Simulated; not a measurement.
# C5H8OSi at 2 levels of theory: results, times and hardware

C5H8OSi (SMILES C=C1C=C(C)[SiH2]O1) has 15 atoms, and is taken here as neutral and with spin multiplicity 3, which need not be its ground state. A run at the PBE0/def2-SVPD level (211 basis functions) finished in 3.3 s, on 4 threads of an AMD EPYC 9R45 (Zen 5). Every run below took under ten seconds.

Neighbour distances include: Si–O 1.70 Å, Si–C 1.87 Å, C–O 1.37 Å, C–C 1.34 to 1.50 Å. Single point, run with an electronic-structure code. Settings: def2-SVPD (211 functions); unrestricted. PBE0 took 3.3 s on 4 threads of an AMD EPYC 9R45 (Zen 5). Result: energy −559.24300 hartree.

Another geometry was used too. Neighbour distances include: Si–O 1.65 Å, Si–C 1.89 Å, C–O 1.37 Å, C–C 1.33 to 1.49 Å. Single point, run with an electronic-structure code. Settings: def2-SVP (142 functions); unrestricted; no search from other starts. r²SCAN-D4 took 1.3 s on 4 threads of an AMD EPYC 9R45 (Zen 5). Result: energy −559.47990 hartree.

The PBE0/def2-SVPD run was launched with `dft run input.yaml --threads 4 --pin off --max-ram 7830MiB --events-out events.jsonl --progress --plain --runs-dir runs`.

Each time is the wall time of a single run on a host shared with other jobs, which makes it rough. The program was a development build of December 2026, and later builds may differ in speed. Unless noted, its times include a search for a lower state from other starts. The results hold for the settings shown, and need not be converged.
